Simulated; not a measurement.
# What HF and r²SCAN cost for CH3F2LiSi

CH3F2LiSi has 8 atoms, and is taken here as neutral and with spin multiplicity 1. A run at the r²SCAN-D4/def2-SVP level (84 basis functions) needed 1.8 s, on 2 threads of an Arm Neoverse V1. Every run below took under ten seconds.

Neighbour distances include: Si–F 1.63 to 1.64 Å, Si–C 1.83 Å, Li–Si 2.67 Å, Li–C 1.98 Å. Single points, computed with an electronic-structure code. Hardware for each run: 2 threads of an Arm Neoverse V1.

| Method | Basis | Energy (hartree) | Wall time | Notes |
| --- | --- | --- | --- | --- |
| r²SCAN-D4 | def2-SVP (84 functions) | −536.30884 | 1.8 s | no search from other starts |
| HF | STO-3G (32 functions) | −528.19969 | 0.15 s |  |

No ratio is drawn from the two times, since the runs differ in settings.

The r²SCAN-D4/def2-SVP run was launched with `dft run input.yaml --threads 2 --pin off --max-ram 4350MiB --events-out events.jsonl --progress --plain --runs-dir runs`.

Times are wall-clock times, each measured once on a host shared with other jobs, which makes it rough. The program was a development build of December 2026, and later builds may differ in speed. Unless noted, its times include a search for a lower state from other starts. The results hold for the settings shown, and need not be converged.
